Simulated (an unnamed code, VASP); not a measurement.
What PBE and r²SCAN cost for BBr

The system is a crystal of composition BBr. A run at the r²SCAN level (2 atoms, 11×11×11 k mesh) finished in 65 s in VASP, with 1 MPI rank on an AMD EPYC 9R14 (Zen 4).

Starting cell: 2 atoms, space group Fm-3m, edges of 3.722 Å, angles of 60°, 18.24 Å³ per atom. Relaxation of cell and atoms, computed with the unnamed code. Settings: plane waves to 420 eV with PAW; a 12×12×12 k mesh; no spin polarisation; PBE. Result: relaxed volume 18.72 Å³/atom, gap 0.27 eV.

Another cell: 2 atoms, space group Fm-3m, edges of 3.661 Å, angles of 60°, 17.35 Å³ per atom. Single point, computed with VASP 6.6.1. Settings: plane waves to 550 eV with PAW (B, Br); an 11×11×11 k mesh; no spin polarisation. r²SCAN took 65 s with 1 MPI rank on an AMD EPYC 9R14 (Zen 4). Result: gap 0.39 eV, pressure 3.3 GPa.

The time of r²SCAN includes a first step with PBE, which took 10 s.

Each step of the r²SCAN run was launched with:
    mpirun -np 1 vasp_std > vasp.out

Each time is the wall time of a single run on a shared host, where other jobs can slow it. Gaps are read on the k mesh, which can miss the band edges. Results belong to these settings; their convergence is not shown here.
